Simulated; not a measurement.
# The cost of calculations on C4H9Cl3GeO

C4H9Cl3GeO has 18 atoms, and is taken here with a charge of +1 and with spin multiplicity 2. A run at the PBE0-D4/def2-TZVP level (368 basis functions) took 51 s, on 4 threads of an Arm Neoverse V2. Every run below took under a minute.

Neighbour distances include: Ge–Cl 2.13 to 2.15 Å, Ge–O 1.74 Å, C–O 1.46 Å, C–C 1.52 to 1.53 Å. Single points, run with an electronic-structure code. Settings: def2-TZVP (368 functions); unrestricted; no search from other starts. Each run used 4 threads of an Arm Neoverse V2.

| Method | Energy (hartree) | Wall time | Notes |
| --- | --- | --- | --- |
| LDA | −3680.97593 | 12 s | started from an earlier run |
| PBE-D4 | −3689.45268 | 21 s | started from an earlier run |
| PBE0-D4 | −3689.62243 | 51 s |  |

No ratio to PBE-D4 is drawn for PBE0-D4, since the runs differ in settings.

The PBE0-D4 run was launched with `dft run in.yaml --threads 4 --pin off --events-out ev --progress --plain --max-ram 6963MiB`.

Each time is the wall time of a single run on a host shared with other jobs, which makes it rough. The program was a development build of December 2026, and later builds may differ in speed. Results belong to these settings; their convergence is not shown here.
